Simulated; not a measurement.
# How long does CCSD(T) take for C3H4SSi?

C3H4SSi (SMILES [SiH3]C#CC=S) has 9 atoms, and is taken here as neutral and with spin multiplicity 1. A run at the CCSD(T)/def2-TZVPP level (233 basis functions) took 2.0 min, on 2 threads of an Arm Neoverse V2. Every run below took under five minutes.

Neighbour distances include: C–S 1.62 Å, Si–C 1.82 Å, C–C 1.21 to 1.40 Å, Si–H 1.48 Å. Single points, run with an electronic-structure code. Each run used 2 threads of an Arm Neoverse V2.

| Method | Basis | Energy (hartree) | Correlation energy (hartree) | HOMO–LUMO gap (eV) | Dipole (D) | Wall time | Notes |
| --- | --- | --- | --- | --- | --- | --- | --- |
| LDA | def2-TZVPP (233 functions) | −800.76575 | – | 1.51 | – | 1.5 s |  |
| revPBE-D4 | def2-TZVPP (233 functions) | −804.24780 | – | 1.62 | – | 2.5 s |  |
| B97M-V | def2-TZVPP (233 functions) | −804.21594 | – | 2.02 | – | 12 s |  |
| r²SCAN-D4 | def2-TZVPP (233 functions) | −804.26178 | – | 1.87 | 2.13 | 6.0 s | also forces |
| HSE06-D4 | def2-TZVPP (233 functions) | −803.96074 | – | 2.88 | – | 4.2 s |  |
| PBE0-D4 | def2-TZVPP (233 functions) | −803.98138 | – | 3.66 | – | 3.8 s |  |
| ωB97X-V | def2-TZVPP (233 functions) | −804.23623 | – | 8.15 | – | 11 s |  |
| B2PLYP | def2-TZVPP (233 functions) | −804.03941 | – | – | – | 8.0 s | 13 frozen orbitals |
| MP2 | def2-QZVPP (431 functions) | −803.20215 | −0.79843 | – | – | 30 s | 13 frozen orbitals |
| RPA@PBE | def2-TZVPP (233 functions) | −803.56924 | −1.25136 | – | – | 6.5 s | 13 frozen orbitals |
| CCSD(T) | def2-TZVPP (233 functions) | −803.20768 | −0.82870 | – | – | 2.0 min | 13 frozen orbitals |

On like hardware and at like settings, B2PLYP/def2-TZVPP took about 5.3 times as long as LDA/def2-TZVPP, RPA@PBE/def2-TZVPP about 4.3 times and CCSD(T)/def2-TZVPP about 82 times. No ratio to LDA/def2-TZVPP is drawn for r²SCAN-D4/def2-TZVPP or MP2/def2-QZVPP, since the runs differ in settings.

The CCSD(T)/def2-TZVPP run was launched with `dft run in.yaml --threads 2 --pin off --events-out ev --progress --plain --max-ram 4352MiB`.

Each time is the wall time of a single run on a shared host, where other jobs can slow it. The times of the program are those of a development build of December 2026. Unless noted, its times include a search for a lower state from other starts. The results hold for the settings shown, and need not be converged.
